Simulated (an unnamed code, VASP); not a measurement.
# What PBE cost for Mn3AgN

The system is a crystal of composition Mn3AgN.

Cell: 5 atoms, space group Pm-3m, edges of 4.019 Å, angles of 90°, 12.99 Å³ per atom. Single points with populations, computed with VASP 6.6.1. Settings: a 5×5×5 k mesh; spin-polarised.
- PBE+U (plane waves to 600 eV with PAW (Ag, Mn_pv, N); U = 4.5 eV on Mn): 46 s with 1 MPI rank on an Intel Xeon Platinum 8375C (Ice Lake); no gap, pressure 15.2 GPa, net moment 11.60 μB
- SCAN (plane waves to 520 eV with PAW (Ag, Mn_pv, N); also bands on a path): 7.9 min with 1 MPI rank on an AMD EPYC 9R45 (Zen 5); no gap, pressure −1.0 GPa, net moment 10.88 μB
- r²SCAN (plane waves to 520 eV with PAW (Ag, Mn_pv, N); also bands on a path): 6.8 min with 1 MPI rank on an AMD EPYC 9R45 (Zen 5); no gap, pressure 1.6 GPa, net moment 10.92 μB

No ratio to PBE+U is drawn for SCAN or r²SCAN, since the runs differ in hardware and settings.

Another cell: 5 atoms, space group Pm-3m, edges of 4.070 Å, angles of 90°, 13.48 Å³ per atom. Single point with forces, stress, DOS, Bader charges, populations and fields on a grid, computed with the unnamed code. Settings: plane waves to 420 eV with PAW; a 3×3×3 k mesh; no spin polarisation; HSE06 on 2 threads of an Intel Xeon Platinum 8259CL (Cascade Lake). Result: no gap, pressure −32.4 GPa.

The HSE06 run was launched with `dft run input.yaml --threads 2 --pin off --max-ram 5120MiB --backend cpu --events-out ev --progress --plain --runs-dir out`.

Each time is the wall time of a single run on a shared host, where other jobs can slow it. The 3×3×3 mesh is coarse, and a denser one would cost more. Results belong to these settings; their convergence is not shown here.
